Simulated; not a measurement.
# HgF at 4 levels of theory: results, times and hardware

The system is a crystal of composition HgF. A run at the HSE06 level (4 atoms, 6×6×6 k mesh) needed 92 s, on 4 threads of an Arm Neoverse V2. Every run below took under five minutes.

Cell: 4 atoms, space group I4/mmm, edges of 6.065 Å, angles of 145.5°, 145.5° and 49.5°, 17.77 Å³ per atom. Single points with forces, stress and bands on a path, computed with an electronic-structure code. Settings: no spin polarisation.
- PBE (plane waves to 420 eV with PAW; 10×10×10 mesh): 6.3 s on 2 threads of an Arm Neoverse V1; gap 1.36 eV, pressure 5.4 GPa, largest force 0.149 eV/Å
- r²SCAN (plane waves to 500 eV with PAW; 10×10×10 mesh): 17 s on 2 threads of an Arm Neoverse V1; gap 1.58 eV, pressure 1.5 GPa, largest force 0.015 eV/Å
- HSE06 (plane waves to 420 eV with PAW; 6×6×6 mesh; also fields on a grid): 92 s on 4 threads of an Arm Neoverse V2; gap 1.98 eV, pressure 3.1 GPa, largest force 0.075 eV/Å

No ratio to PBE is drawn for r²SCAN or HSE06, since the runs differ in hardware or settings.

Starting cell: 4 atoms, space group I4/mmm, edges of 6.065 Å, angles of 145°, 145° and 50.3°, 18.25 Å³ per atom. Relaxations at fixed volume, computed with an electronic-structure code. Settings: a 10×10×10 k mesh; no spin polarisation. Each one ran with 4 threads of an Arm Neoverse V2.
- RPBE (plane waves to 420 eV with PAW): 10 s; gap 1.47 eV
- r²SCAN (plane waves to 500 eV with PAW): 31 s; gap 1.75 eV

No cost ratio is given, since the runs differ in settings.

The HSE06 run was launched with `dft run input.yaml --threads 4 --pin off --max-ram 3686MiB --backend cpu --events-out ev --progress --plain --runs-dir out`.

Times are wall-clock times, each measured once on a shared host, where other jobs can slow it. The times of the program are those of a development build of December 2026. Gaps are read on the k mesh, which can miss the band edges. Results belong to these settings; their convergence is not shown here.
